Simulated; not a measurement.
The cost of calculations on Al46Si2N48

The system is a supercell of composition Al46Si2N48. A run at the r²SCAN level (96 atoms, 1×1×1 shifted k mesh) finished in 3.3 s, on one NVIDIA GB200 GPU and 8 threads of an Arm Neoverse V2. Every run below took under ten seconds.

Cell: 96 atoms, edges of 9.341, 10.787 and 9.967 Å, angles of 90°, 10.46 Å³ per atom. Single point with forces, populations and analysis of states, run with an electronic-structure code. Settings: plane waves to 500 eV with PAW; a 1×1×1 shifted k mesh; no spin polarisation; symmetry off. r²SCAN took 3.3 s on one NVIDIA GB200 GPU and 8 threads of an Arm Neoverse V2. Result: gap 0.27 eV, largest force 0.053 eV/Å.

Starting cell: 96 atoms, edges of 9.341, 10.787 and 9.967 Å, angles of 90°, 10.46 Å³ per atom. Its atoms' positions may differ from those above. Relaxation of the atoms, computed with an electronic-structure code. Further output: populations. Settings: plane waves to 420 eV with PAW; a 1×1×1 shifted k mesh; no spin polarisation; symmetry off. PBEsol took 8.4 s on one NVIDIA GB200 GPU and 8 threads of an Arm Neoverse V2. Result: gap 1.47 eV.

The r²SCAN run was launched with:
    dft run in.yaml --threads 8 --pin off --max-ram 118750MiB --runs-dir r --events-out ev --progress --plain --backend cuda --devices 0, --max-vram 170GiB

Times are wall-clock times, each measured once on a host shared with other jobs, which makes it rough. Other jobs may have used the GPU too. The program was a development build of December 2026, and later builds may differ in speed. Gaps lie between the cell's highest filled and lowest empty level on the k mesh. Results belong to these settings; their convergence is not shown here.
